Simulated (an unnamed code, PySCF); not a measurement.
# How long does CCSD(T) take for C2H7FSi2?

C2H7FSi2 (SMILES FC1C[SiH]1[SiH3]) has 12 atoms, and is taken here as neutral and with spin multiplicity 1. A run at the CCSD(T)/def2-TZVPP level (275 basis functions) took 3.5 min in the unnamed code, on 4 threads of an Arm Neoverse V1.

Neighbour distances include: Si–Si 2.32 Å, Si–C 1.88 Å, C–F 1.37 Å, C–C 1.51 Å. Single points, run with the unnamed code. Hardware for each run: 4 threads of an Arm Neoverse V1.

| Method | Basis | Energy (hartree) | Correlation energy (hartree) | HOMO–LUMO gap (eV) | Dipole (D) | Wall time | Notes |
| --- | --- | --- | --- | --- | --- | --- | --- |
| PBE-D4 | def2-TZVPP (275 functions) | −758.79273 | – | 4.57 | 1.42 | 3.1 s | also forces |
| r²SCAN-D4 | def2-TZVPP (275 functions) | −759.14748 | – | 4.98 | 1.51 | 5.5 s | also forces |
| B3LYP-D4 | def2-TZVPP (275 functions) | −759.35041 | – | 6.15 | 1.63 | 6.0 s | also forces |
| PBE0-D4 | def2-TZVPP (275 functions) | −758.86000 | – | 6.54 | – | 3.7 s |  |
| ωB97X-V | def2-TZVPP (275 functions) | −759.14165 | – | 10.80 | – | 9.0 s |  |
| B2PLYP | def2-TZVPP (275 functions) | −758.91245 | – | – | – | 7.0 s | 13 frozen orbitals |
| MP2 | def2-QZVPP (521 functions) | −758.06567 | −0.89539 | – | – | 30 s | 13 frozen orbitals |
| CCSD(T) | def2-TZVPP (275 functions) | −758.06445 | −0.91983 | – | – | 3.5 min | 13 frozen orbitals |

At the same numerical settings on the same kind of machine, r²SCAN-D4/def2-TZVPP took about 1.8 times as long as PBE-D4/def2-TZVPP, and B3LYP-D4/def2-TZVPP about 2.0 times. No ratio to PBE-D4/def2-TZVPP is drawn for the other higher levels, since the runs differ in settings.

Another geometry was used too. Neighbour distances include: Si–Si 2.32 Å, Si–C 1.89 Å, C–F 1.36 Å, C–C 1.51 Å. NMR calculations, run with PySCF 2.14.0 (with in-house routines). Settings: pcSseg-2 (292 functions); density fitting. Each run used 1 thread of an Arm Neoverse V2.

| Method | Mean C shielding (ppm) | Mean H shielding (ppm) | HOMO–LUMO gap (eV) |
| --- | --- | --- | --- |
| PBE | 134.9 | 28.16 | 4.45 |
| B3LYP | 137.3 | 28.48 | 5.98 |

The CCSD(T)/def2-TZVPP run was launched with `dft run in.yaml --threads 4 --pin off --events-out ev --progress --plain --max-ram 10444MiB`.

Times are wall-clock times, each measured once on a shared host, where other jobs can slow it. The unnamed code was a development build of December 2026, and later builds may differ in speed. Unless noted, its times include a search for a lower state from other starts. The results hold for the settings shown, and need not be converged.
